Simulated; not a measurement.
# Timings for C6H7ClN2: r²SCAN, CCSD(T) and more

C6H7ClN2 (SMILES C=C(C)c1[nH]cnc1Cl) has 16 atoms, and is taken here as neutral and with spin multiplicity 1. A run at the CCSD(T)/def2-SVP level (165 basis functions) took 73 s, on 4 threads of an Arm Neoverse V1.

Neighbour distances include: C–Cl 1.73 Å, C–N 1.32 to 1.39 Å, C–C 1.35 to 1.51 Å, N–H 1.01 Å. Single points, computed with an electronic-structure code. Each one ran with 4 threads of an Arm Neoverse V1.

| Method | Basis | Energy (hartree) | Correlation energy (hartree) | Wall time | Notes |
| --- | --- | --- | --- | --- | --- |
| MP2 | def2-TZVPP (388 functions) | −801.34811 | −1.56006 | 19 s | 13 frozen orbitals |
| CCSD(T) | def2-SVP (165 functions) | −800.62098 | −1.36887 | 73 s | 13 frozen orbitals |

No ratio is drawn from the two times, since the runs differ in settings.

Another geometry was used too. Neighbour distances include: C–Cl 1.70 Å, C–N 1.30 to 1.38 Å, C–C 1.33 to 1.50 Å, N–H 1.01 Å. Single point, run with an electronic-structure code. Settings: def2-SVP (165 functions); no search from other starts. r²SCAN-D4 took 2.8 s on 4 threads of an Arm Neoverse V1. Result: energy −801.92092 hartree.

The CCSD(T)/def2-SVP run was launched with `dft run input.yaml --threads 4 --pin off --max-ram 7830MiB --events-out events.jsonl --progress --plain --runs-dir runs`.

Each time is the wall time of a single run on a host shared with other jobs, which makes it rough. The times of the program are those of a development build of December 2026. Unless noted, its times include a search for a lower state from other starts. The results hold for the settings shown, and need not be converged.
